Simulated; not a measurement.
# Timings for Ru3H4: PBE, PBE0 and more

Ru3H4 has 7 atoms, and is taken here with a charge of +1 and with spin multiplicity 2. A run at the PBE0-D4/def2-TZVP level (144 basis functions) needed 15 s, on 4 threads of an Arm Neoverse V1, building on an earlier run. Every run below took under a minute.

Neighbour distances: Ru–Ru 2.27 to 2.49 Å, Ru–H 1.56 to 1.79 Å. Single points, run with an electronic-structure code. Settings: def2-TZVP (144 functions); unrestricted; no search from other starts; core potential; started from an earlier run. Each one ran with 4 threads of an Arm Neoverse V1.

| Method | Energy (hartree) | Wall time |
| --- | --- | --- |
| PBE-D4 | −286.89152 | 6.5 s |
| r²SCAN-D4 | −286.90185 | 23 s |
| PBE0-D4 | −286.69375 | 15 s |

No ratio to PBE-D4 is drawn for r²SCAN-D4 or PBE0-D4, because of a start from an earlier run. ⟨S²⟩ of the unrestricted determinant reaches 2.01, against 0.75 for a pure spin state.

The PBE0-D4 run was launched with `dft run in.yaml --threads 4 --pin off --events-out ev --progress --plain --max-ram 3916MiB`.

Times are wall-clock times, each measured once on a shared host, where other jobs can slow it. The times of the program are those of a development build of December 2026. Results belong to these settings; their convergence is not shown here.
